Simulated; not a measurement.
# How long does CCSD(T) take for SiHOBrCl?

SiHOBrCl (SMILES O[Si](Cl)Br) has 5 atoms, and is taken here as neutral and with spin multiplicity 2. A run at the CCSD(T)/def2-TZVPP level (177 basis functions) took 3.9 min, on 4 threads of an Arm Neoverse V1.

Neighbour distances: Si–Br 2.22 Å, Si–Cl 2.06 Å, Si–O 1.63 Å, O–H 0.96 Å. Single points, computed with an electronic-structure code. Settings: unrestricted. Each run used 4 threads of an Arm Neoverse V1.

| Method | Basis | Energy (hartree) | Correlation energy (hartree) | Dipole (D) | Wall time | Notes |
| --- | --- | --- | --- | --- | --- | --- |
| LDA | def2-TZVPP (177 functions) | −3393.10698 | – | – | 1.6 s |  |
| BLYP-D4 | def2-TZVPP (177 functions) | −3399.86198 | – | – | 2.9 s |  |
| B97M-V | def2-TZVPP (177 functions) | −3399.15768 | – | – | 13 s |  |
| r²SCAN-D4 | def2-TZVPP (177 functions) | −3399.73886 | – | 1.79 | 8.5 s | also forces |
| CAM-B3LYP-D4 | def2-TZVPP (177 functions) | −3399.96547 | – | – | 7.0 s |  |
| HSE06-D4 | def2-TZVPP (177 functions) | −3399.18318 | – | – | 6.0 s |  |
| PBE0-D4 | def2-TZVPP (177 functions) | −3399.19607 | – | – | 5.5 s |  |
| B2PLYP | def2-TZVPP (177 functions) | −3399.15977 | – | – | 6.5 s | 20 frozen orbitals |
| MP2 | def2-QZVPP (316 functions) | −3397.70848 | −1.16097 | – | 21 s | 20 frozen orbitals |
| RPA@PBE | def2-TZVPP (177 functions) | −3397.65476 | −1.24069 | – | 6.5 s | 20 frozen orbitals |
| CCSD(T) | def2-TZVPP (177 functions) | −3397.32419 | −0.85176 | – | 3.9 min | 20 frozen orbitals |

No ratio to LDA/def2-TZVPP is drawn for the higher levels, because of different settings or searches for a lower state.

The CCSD(T)/def2-TZVPP run was launched with `dft run in.yaml --threads 4 --pin off --events-out ev --progress --plain --max-ram 10444MiB`.

Each time is the wall time of a single run on a shared host, where other jobs can slow it. The program was a development build of December 2026, and later builds may differ in speed. Unless noted, its times include a search for a lower state from other starts. Results belong to these settings; their convergence is not shown here.
